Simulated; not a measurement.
# What LDA and CCSD(T) cost for WH2O2F4

WH2O2F4 (SMILES [OH][W]([OH])([F])([F])([F])[F]) has 9 atoms, and is taken here as neutral and with spin multiplicity 1. A run at the CCSD(T)/def2-SVP level (126 basis functions) finished in 37 s, on 4 threads of an Arm Neoverse V2. Every run below took under a minute.

Neighbour distances: W–F 1.86 Å, W–O 1.84 Å, O–H 0.96 Å. Single points, run with an electronic-structure code. Settings: core potential. Hardware for each run: 4 threads of an Arm Neoverse V2.

| Method | Basis | Energy (hartree) | Correlation energy (hartree) | HOMO–LUMO gap (eV) | Dipole (D) | Wall time | Notes |
| --- | --- | --- | --- | --- | --- | --- | --- |
| LDA | def2-TZVPP (270 functions) | −614.99186 | – | 4.92 | – | 1.7 s |  |
| revPBE-D4 | def2-TZVPP (270 functions) | −618.57435 | – | 4.92 | – | 2.9 s |  |
| B97M-V | def2-TZVPP (270 functions) | −618.48250 | – | 5.48 | – | 10 s |  |
| r²SCAN-D4 | def2-TZVPP (270 functions) | −618.49014 | – | 5.36 | 3.09 | 6.5 s | also forces |
| HSE06-D4 | def2-TZVPP (270 functions) | −618.08686 | – | 6.59 | – | 4.6 s |  |
| PBE0-D4 | def2-TZVPP (270 functions) | −618.11034 | – | 7.38 | – | 4.2 s |  |
| ωB97X-V | def2-TZVPP (270 functions) | −618.43098 | – | 12.08 | – | 11 s |  |
| B2PLYP | def2-TZVPP (270 functions) | −618.24184 | – | – | – | 9.0 s | 6 frozen orbitals |
| MP2 | def2-TZVPP (270 functions) | −617.51026 | −1.99059 | – | – | 5.5 s | 6 frozen orbitals |
| RPA@PBE | def2-TZVPP (270 functions) | −618.28933 | −2.91478 | – | – | 8.5 s | 6 frozen orbitals |
| CCSD(T) | def2-SVP (126 functions) | −616.29776 | −1.52297 | – | – | 37 s | 6 frozen orbitals |

On like hardware and at like settings, B2PLYP/def2-TZVPP took about 5.3 times as long as LDA/def2-TZVPP, MP2/def2-TZVPP about 3.2 times and RPA@PBE/def2-TZVPP about 5.0 times. No ratio to LDA/def2-TZVPP is drawn for r²SCAN-D4/def2-TZVPP or CCSD(T)/def2-SVP, since the runs differ in settings.

The CCSD(T)/def2-SVP run was launched with `dft run in.yaml --threads 4 --pin off --events-out ev --progress --plain --max-ram 11315MiB`.

Times are wall-clock times, each measured once on a shared host, where other jobs can slow it. The times of the program are those of a development build of December 2026. Unless noted, its times include a search for a lower state from other starts. The results hold for the settings shown, and need not be converged.
